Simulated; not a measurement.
# The cost of calculations on Ti2H4O4Cl4

Ti2H4O4Cl4 has 14 atoms, and is taken here as neutral and with spin multiplicity 1. A run at the CCSD(T)/def2-TZVPP level needed 69 s, on one NVIDIA H100 GPU and 4 threads of an AMD EPYC 7R13 (Zen 3). Every run below took under five minutes.

Neighbour distances: Ti–Ti 2.98 Å, Ti–Cl 2.17 to 2.74 Å, Ti–O 1.75 to 2.22 Å, O–H 0.96 to 0.97 Å. Single points, run with an electronic-structure code. Settings: def2-TZVPP. Each run used one NVIDIA H100 GPU and 4 threads of an AMD EPYC 7R13 (Zen 3).

| Method | Energy (hartree) | Dipole (D) | Wall time | Notes |
| --- | --- | --- | --- | --- |
| LDA | −3831.67176 | 4.40 | 3.5 s | also forces |
| PBE-D4 | −3842.30493 | 4.47 | 3.5 s | also forces |
| B97M-V | −3842.78658 | 4.60 | 8.2 s | also forces |
| r²SCAN-D4 | −3843.48078 | 4.64 | 6.1 s | also forces |
| B3LYP-D4 | −3843.87683 | 4.58 | 5.9 s | also forces |
| PBE0-D4 | −3842.43969 | 4.67 | 6.3 s | also forces |
| ωB97M-V | −3843.45676 | 4.71 | 8.5 s | also forces |
| B2PLYP | −3842.73362 | – | 5.0 s |  |
| MP2 | −3839.88320 | – | 4.8 s |  |
| CCSD(T) | −3840.05756 | – | 69 s |  |

No ratio to PBE-D4 is drawn for the higher levels, because of different settings or a GPU on a shared host.

Each time is the wall time of a single run on a shared host, where other jobs can slow it. Other jobs may have used the GPU too. The times of the program are those of a development build of December 2026. Unless noted, its times include a search for a lower state from other starts. Results belong to these settings; their convergence is not shown here.
